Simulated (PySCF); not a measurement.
# Timings for C6H17N2: B97-D and PBE0

C6H17N2 (SMILES CC1(C)CC[NH2+]C1.N) has 25 atoms, and is taken here with a charge of +1 and with spin multiplicity 1. An NMR calculation at the PBE0/pcSseg-1 level (221 basis functions) needed 3.6 min in PySCF, on 1 thread of an Intel Xeon at 2.5 GHz. Every run below took under five minutes.

Neighbour distances: C–N 1.48 Å, C–C 1.53 to 1.55 Å, N–H 1.02 to 1.11 Å, C–H 1.09 Å. No bond of normal length joins C6H14N and NH3, which come within 1.53 Å. NMR calculations, run with PySCF 2.14.0 (with in-house routines). Settings: density fitting. Hardware for each run: 1 thread of an Intel Xeon at 2.5 GHz.

| Method | Basis | Mean C shielding (ppm) | Mean H shielding (ppm) | HOMO–LUMO gap (eV) | Wall time | Notes |
| --- | --- | --- | --- | --- | --- | --- |
| B97-D | def2-SVP (197 functions) | 150.6 | 29.01 | 7.42 | 2.8 min |  |
| PBE0 | pcSseg-1 (221 functions) | 144.9 | 28.65 | 9.38 | 3.6 min | also field gradients |

No ratio is drawn from the two times, since the runs differ in settings.

Times are wall-clock times, each measured once on a host shared with other jobs, which makes it rough. Results belong to these settings; their convergence is not shown here.
